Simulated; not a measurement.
# The cost of calculations on C5H4Cl2

C5H4Cl2 (SMILES C=CC#CC(Cl)Cl) has 11 atoms, and is taken here as neutral and with spin multiplicity 1. A run at the CCSD(T)/def2-SVP level (126 basis functions) took 21 s, on 2 threads of an Intel Xeon at 2.7 GHz. Every run below took under a minute.

Neighbour distances: C–Cl 1.81 to 1.82 Å, C–C 1.23 to 1.44 Å, C–H 1.10 to 1.11 Å. Single points, run with an electronic-structure code. Each one ran with 2 threads of an Intel Xeon at 2.7 GHz.
- MP2 (def2-TZVPP, 295 functions; 15 frozen orbitals): 14 s; energy −1111.82414 hartree, correlation energy −1.16476 hartree
- CCSD(T) (def2-SVP, 126 functions; 15 frozen orbitals): 21 s; energy −1111.13964 hartree, correlation energy −1.01153 hartree

No cost ratio is given, since the runs differ in settings.

Another geometry was used too. Neighbour distances: C–Cl 1.80 Å, C–C 1.21 to 1.43 Å, C–H 1.08 to 1.09 Å. Single point, run with an electronic-structure code. Settings: def2-SVP (126 functions); no search from other starts. r²SCAN-D4 took 2.7 s on 2 threads of an Intel Xeon at 2.7 GHz. Result: energy −1112.63126 hartree.

The CCSD(T)/def2-SVP run was launched with `dft run input.yaml --threads 2 --pin off --max-ram 4350MiB --events-out events.jsonl --progress --plain --runs-dir runs`.

Times are wall-clock times, each measured once on a shared host, where other jobs can slow it. The times of the program are those of a development build of December 2026. Unless noted, its times include a search for a lower state from other starts. Results belong to these settings; their convergence is not shown here.
